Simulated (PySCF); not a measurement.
# Timings for C3HO2: PBE, B3LYP and more

C3HO2 (SMILES C#CC(=O)[O-]) has 6 atoms, and is taken here with a charge of −1 and with spin multiplicity 1. An NMR calculation at the B3LYP/pcSseg-2 level (194 basis functions) needed 11 s in PySCF, on 1 thread of an Intel Xeon Platinum 8488C (Sapphire Rapids). Every run below took under a minute.

Neighbour distances: C–O 1.24 Å, C–C 1.22 to 1.53 Å, C–H 1.07 Å. NMR calculations, computed with PySCF 2.14.0 (with in-house routines). Settings: pcSseg-2 (194 functions); density fitting. Each one ran with 1 thread of an Intel Xeon Platinum 8488C (Sapphire Rapids).

| Method | Mean C shielding (ppm) | Mean H shielding (ppm) | HOMO–LUMO gap (eV) | Wall time |
| --- | --- | --- | --- | --- |
| OPBE | 86.7 | 30.43 | 3.88 | 17 s |
| PBE | 78.7 | 30.38 | 3.85 | 16 s |
| B3LYP | 76.5 | 30.56 | 5.64 | 11 s |
| PBE0 | 80.0 | 30.42 | 6.18 | 12 s |
| mPW1PW91 | 79.4 | 30.48 | 6.11 | 12 s |

At the same numerical settings on the same kind of machine, PBE0 took about 0.78 times as long as PBE. A ratio under one can come from fewer iterations or a quieter host.

Each time is the wall time of a single run on a shared host, where other jobs can slow it. Results belong to these settings; their convergence is not shown here.
